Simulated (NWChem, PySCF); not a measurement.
# CH3GeO2 at 3 levels of theory: results, times and hardware

CH3GeO2 (SMILES O=[C]([O-])[GeH3]) has 7 atoms, and is taken here with a charge of −1 and with spin multiplicity 1. A run at the PBE0/def2-SVP level (89 basis functions) took 44 s in NWChem, on 1 thread of an Intel Xeon Platinum 8375C (Ice Lake).

Neighbour distances: Ge–C 2.24 Å, C–O 1.20 Å, Ge–H 1.57 Å. Single points with forces, run with NWChem 7.3.0. Settings: def2-SVP (89 functions). Hardware for each run: 1 thread of an Intel Xeon Platinum 8375C (Ice Lake).

| Method | Energy (hartree) | HOMO–LUMO gap (eV) | Wall time |
| --- | --- | --- | --- |
| HF | −2264.29781 | 12.48 | 24 s |
| PBE0 | −2266.52663 | 6.64 | 44 s |

No ratio is drawn from the two times, since the runs differ in settings.

The geometry is the same as above. Single point, run with PySCF 2.14.0. Settings: def2-SVP (89 functions), BP86, on 1 thread of an Arm Neoverse V1. Result: energy −2267.27443 hartree, HOMO–LUMO gap 4.68 eV.

The highest filled level lies above zero in at least one run, where the extra charge is then held only by the finite basis.

The PBE0 run was launched with `nwchem input.nw > input.out`.

Times are wall-clock times, each measured once on a host shared with other jobs, which makes it rough. Results belong to these settings; their convergence is not shown here.
